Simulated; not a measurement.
# AgPb31Se32: results and run times by method

The system is a supercell of composition AgPb31Se32 with a charge of +1 per cell. A run at the HSE06 level (64 atoms, 1×1×1 shifted k mesh) needed 2.1 min, on one NVIDIA GB200 GPU and 8 threads of an Arm Neoverse V2. Every run below took under five minutes.

Cell: 64 atoms, edges of 12.200 Å, angles of 90°, 28.37 Å³ per atom. Single point with forces, populations and analysis of states, run with an electronic-structure code. Settings: plane waves to 420 eV with PAW; a 1×1×1 shifted k mesh; spin-polarised; symmetry off. HSE06 took 2.1 min on one NVIDIA GB200 GPU and 8 threads of an Arm Neoverse V2. Result: largest force 0.145 eV/Å.

At one k point in this cell, the results of HSE06 may be off.

Starting cell: 64 atoms, edges of 12.200 Å, angles of 90°, 28.37 Å³ per atom. Its atoms' positions may differ from those above. Relaxation of the atoms, computed with an electronic-structure code. Further output: populations. Settings: plane waves to 420 eV with PAW; a 1×1×1 shifted k mesh; no spin polarisation; symmetry off. PBEsol took 5.0 s on one NVIDIA GB200 GPU and 8 threads of an Arm Neoverse V2. Result: no gap.

The HSE06 run was launched with `dft run in.yaml --threads 8 --pin off --max-ram 118750MiB --runs-dir r --events-out ev --progress --plain --backend cuda --devices 0, --max-vram 170GiB`.

Times are wall-clock times, each measured once on a host shared with other jobs, which makes it rough. Other jobs may have used the GPU too. The program was a development build of December 2026, and later builds may differ in speed. With spin, its times can include a search for a lower state. The 1×1×1 mesh is coarse, and a denser one would cost more. Results belong to these settings; their convergence is not shown here.
